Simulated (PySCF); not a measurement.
C6H8O at 2 levels of theory: results, times and hardware

C6H8O (SMILES C#CC(C)=COC) has 15 atoms, and is taken here as neutral and with spin multiplicity 1. A run at the CAM-B3LYP/def2-TZVP level (265 basis functions) finished in 60 s in PySCF, on 1 thread of an Intel Xeon at 2.5 GHz. Every run below took under five minutes.

Neighbour distances: C–O 1.33 to 1.41 Å, C–C 1.22 to 1.51 Å, C–H 1.07 to 1.10 Å. Single points, computed with PySCF 2.14.0 (with in-house routines). Settings: density fitting; continuum solvent, chloroform. Each run used 1 thread of an Intel Xeon at 2.5 GHz.

Method     Basis                      Energy (hartree)  HOMO–LUMO gap (eV)  Dipole (D)  Wall time
BLYP       6-311G** (174 functions)   −308.53875        3.90                0.63        22 s
CAM-B3LYP  def2-TZVP (265 functions)  −308.53460        8.13                0.51        60 s

No ratio is drawn from the two times, since the runs differ in settings.

Times are wall-clock times, each measured once on a host shared with other jobs, which makes it rough. Results belong to these settings; their convergence is not shown here.
